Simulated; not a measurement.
The cost of calculations on As3P3

As3P3 has 6 atoms, and is taken here as neutral and with spin multiplicity 1. A run at the CCSD(T)/def2-SVP level (150 basis functions) needed 29 s, on 4 threads of an AMD EPYC 7B13 (Zen 3), building on an earlier run. Every run below took under a minute.

Neighbour distances: As–As 2.45 Å, As–P 2.15 to 2.38 Å, P–P 2.25 Å. Single points, computed with an electronic-structure code. Each run used 4 threads of an AMD EPYC 7B13 (Zen 3).

Method           Basis                      Energy (hartree)  Correlation energy (hartree)  HOMO–LUMO gap (eV)  Dipole (D)  Wall time  Notes
PBE-D4           def2-TZVP (255 functions)  −7730.38749       –                             1.41                –           3.1 s      no search from other starts; started from an earlier run
B97M-V           def2-TZVP (255 functions)  −7730.30967       –                             1.70                –           14 s       no search from other starts; started from an earlier run
r²SCAN-D4        def2-TZVP (255 functions)  −7731.72290       –                             1.57                –           8.0 s      no search from other starts; started from an earlier run
HF               6-31G (120 functions)      −7723.60551       –                             7.38                –           1.8 s      no search from other starts
B3LYP-D4         6-31G (120 functions)      −7730.73410       –                             2.74                –           2.5 s      no search from other starts
PBE0-D3(BJ)-ATM  cc-pVTZ (231 functions)    −7730.77335       –                             –                   0.63        9.0 s      also forces
ωB97M-V          def2-TZVP (255 functions)  −7731.38243       –                             6.50                –           20 s       no search from other starts; started from an earlier run
MP2              def2-TZVP (255 functions)  −7726.11857       −1.22497                      –                   –           10 s       42 frozen orbitals; no search from other starts; started from an earlier run
RPA@PBE          def2-TZVP (255 functions)  −7726.62590       −1.83900                      –                   –           8.0 s      42 frozen orbitals; no search from other starts; started from an earlier run
CCSD(T)          def2-SVP (150 functions)   −7724.79074       −1.09522                      –                   –           29 s       42 frozen orbitals; no search from other starts; started from an earlier run

On like hardware and at like settings, B3LYP-D4/6-31G took about 1.4 times as long as HF/6-31G. No ratio to HF/6-31G is drawn for the other higher levels, since the runs differ in settings.

The CCSD(T)/def2-SVP run was launched with:
    dft run in.yaml --threads 4 --pin off --events-out ev --progress --plain --max-ram 4787MiB

Each time is the wall time of a single run on a host shared with other jobs, which makes it rough. The program was a development build of December 2026, and later builds may differ in speed. Unless noted, its times include a search for a lower state from other starts. The results hold for the settings shown, and need not be converged.
